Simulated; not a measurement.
# Ti4O4: results and run times by method

Ti4O4 has 8 atoms, and is taken here as neutral and with spin multiplicity 1. A run at the PBE0-D4/def2-TZVP level (304 basis functions) took 23 s, on 4 threads of an Arm Neoverse V2, building on an earlier run. Every run below took under a minute.

Neighbour distances: Ti–Ti 2.54 to 3.12 Å, Ti–O 1.80 to 1.86 Å. Single points, run with an electronic-structure code. Settings: def2-TZVP (304 functions); no search from other starts; started from an earlier run. Each run used 4 threads of an Arm Neoverse V2.

| Method | Energy (hartree) | HOMO–LUMO gap (eV) | Dipole (D) | Wall time | Notes |
| --- | --- | --- | --- | --- | --- |
| PBE-D4 | −3698.11911 | 0.70 | 0.35 | 10 s | also forces |
| r²SCAN-D4 | −3698.99484 | 0.89 | – | 21 s |  |
| PBE0-D4 | −3698.06316 | 2.33 | – | 23 s |  |

No ratio to PBE-D4 is drawn for r²SCAN-D4 or PBE0-D4, since the runs differ in settings.

The PBE0-D4 run was launched with `dft run in.yaml --threads 4 --pin off --events-out ev --progress --plain --max-ram 6963MiB`.

Times are wall-clock times, each measured once on a host shared with other jobs, which makes it rough. The times of the program are those of a development build of December 2026. The results hold for the settings shown, and need not be converged.
